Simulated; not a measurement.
# ZrB63N64: results and run times by method

The system is a supercell of composition ZrB63N64 with a charge of +1 per cell. A run at the HSE06 level (128 atoms, 1×1×1 shifted k mesh) needed 27 s, on one NVIDIA GB300 GPU and 8 threads of an Arm Neoverse V2. Every run below took under a minute.

Cell: 128 atoms, edges of 10.199 Å, angles of 60°, 5.86 Å³ per atom. Single point with forces, populations and analysis of states, computed with an electronic-structure code. Settings: plane waves to 420 eV with PAW; a 1×1×1 shifted k mesh; no spin polarisation; symmetry off. HSE06 took 27 s on one NVIDIA GB300 GPU and 8 threads of an Arm Neoverse V2. Result: gap 5.62 eV, largest force 0.282 eV/Å.

Starting cell: 128 atoms, edges of 10.199 Å, angles of 60°, 5.86 Å³ per atom. Its atoms' positions may differ from those above. Relaxation of the atoms, computed with an electronic-structure code. Further output: populations. Settings: plane waves to 420 eV with PAW; a 1×1×1 shifted k mesh; no spin polarisation; symmetry off. PBEsol took 11 s on one NVIDIA GB300 GPU and 8 threads of an Arm Neoverse V2. Result: gap 4.05 eV.

The HSE06 run was launched with `dft run in.yaml --threads 8 --pin off --max-ram 118750MiB --runs-dir r --events-out ev --progress --plain --backend cuda --devices 0,`.

Times are wall-clock times, each measured once on a shared host, where other jobs can slow it. Other jobs may have used the GPU too. The times of the program are those of a development build of December 2026. Gaps lie between the cell's highest filled and lowest empty level on the k mesh. The 1×1×1 mesh is coarse, and a denser one would cost more. Results belong to these settings; their convergence is not shown here.
